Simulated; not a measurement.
# Timings for NHSeOF: r²SCAN, CCSD(T) and more

NHSeOF (SMILES O=[NH+][Se]F) has 5 atoms, and is taken here with a charge of +1 and with spin multiplicity 1. A run at the CCSD(T)/def2-TZVPP level (155 basis functions) needed 64 s, on 2 threads of an Arm Neoverse V1. Every run below took under five minutes.

Neighbour distances: Se–F 1.75 Å, N–Se 1.89 Å, N–O 1.18 Å, N–H 1.05 Å. Single points, computed with an electronic-structure code. Each run used 2 threads of an Arm Neoverse V1.
- PBE0 (def2-TZVPD, 183 functions; also forces): 4.8 s; energy −2631.13449 hartree, HOMO–LUMO gap 4.21 eV
- CCSD(T) (def2-TZVPP, 155 functions; 12 frozen orbitals): 64 s; energy −2629.83553 hartree, correlation energy −0.99963 hartree

No cost ratio is given, since the runs differ in settings.

Another geometry was used too. Neighbour distances: Se–F 1.74 Å, N–Se 1.79 Å, N–O 1.19 Å, N–H 1.05 Å. Single point, computed with an electronic-structure code. Settings: def2-SVP (79 functions); no search from other starts. r²SCAN-D4 took 1.4 s on 2 threads of an Arm Neoverse V1. Result: energy −2630.96136 hartree.

The CCSD(T)/def2-TZVPP run was launched with `dft run input.yaml --threads 2 --pin off --max-ram 4350MiB --events-out events.jsonl --progress --plain --runs-dir runs`.

Times are wall-clock times, each measured once on a shared host, where other jobs can slow it. The times of the program are those of a development build of December 2026. Unless noted, its times include a search for a lower state from other starts. The results hold for the settings shown, and need not be converged.
